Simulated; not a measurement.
C3H4BrF3Si at 2 levels of theory: results, times and hardware

C3H4BrF3Si (SMILES CC(F)=C[Si](F)(F)Br) has 12 atoms, and is taken here as neutral and with spin multiplicity 3, which need not be its ground state. A run at the CCSD(T)/def2-SVP level (154 basis functions) finished in 4.4 min, on 4 threads of an Arm Neoverse V1. Every run below took under five minutes.

Neighbour distances include: Si–Br 2.21 Å, Si–F 1.61 Å, Si–C 1.84 Å, C–F 1.36 Å. Single points, computed with an electronic-structure code. Settings: unrestricted. Hardware for each run: 4 threads of an Arm Neoverse V1.

Method   Basis                       Energy (hartree)  Correlation energy (hartree)  Wall time  Notes
MP2      def2-TZVPP (332 functions)  −3277.47840       −1.57144                      21 s       20 frozen orbitals
CCSD(T)  def2-SVP (154 functions)    −3276.26935       −1.30429                      4.4 min    20 frozen orbitals

No cost ratio is given, since the runs differ in settings.

The CCSD(T)/def2-SVP run was launched with:
    dft run input.yaml --threads 4 --pin off --max-ram 7830MiB --events-out events.jsonl --progress --plain --runs-dir runs

Each time is the wall time of a single run on a host shared with other jobs, which makes it rough. The times of the program are those of a development build of December 2026. Unless noted, its times include a search for a lower state from other starts. Results belong to these settings; their convergence is not shown here.
